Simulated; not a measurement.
# SrHg3: results and run times by method

The system is a crystal of composition SrHg3. A relaxation of cell and atoms at the r²SCAN level (8 atoms, 6×6×8 k mesh) finished in 9.6 min, on 1 thread of a virtual AMD Turin (Zen 5). Every run below took under ten minutes.

Starting cell: 8 atoms, space group Cmcm, edges of 7.142, 7.142 and 5.337 Å, angles of 90°, 90° and 123°, 28.54 Å³ per atom. Relaxations of cell and atoms, computed with an electronic-structure code. Settings: a 6×6×8 k mesh; no spin polarisation.

| Method | Basis | Relaxed volume (Å³/atom) | Gap (eV) | Wall time | Hardware |
| --- | --- | --- | --- | --- | --- |
| PBE | PAW, 420 eV | 28.34 | none | 3.6 min | 1 thread, Intel Xeon 6975P-C (Granite Rapids) |
| r²SCAN | PAW, 500 eV | 27.31 | none | 9.6 min | 1 thread, virtual AMD Turin (Zen 5) |

No cost ratio is given, since the runs differ in hardware and settings.

The r²SCAN run was launched with `dft run input.yaml --threads 1 --pin off --max-ram 3072MiB --backend cpu --events-out ev --progress --plain --runs-dir out`.

Times are wall-clock times, each measured once on a shared host, where other jobs can slow it. The times of the program are those of a development build of December 2026. Results belong to these settings; their convergence is not shown here.
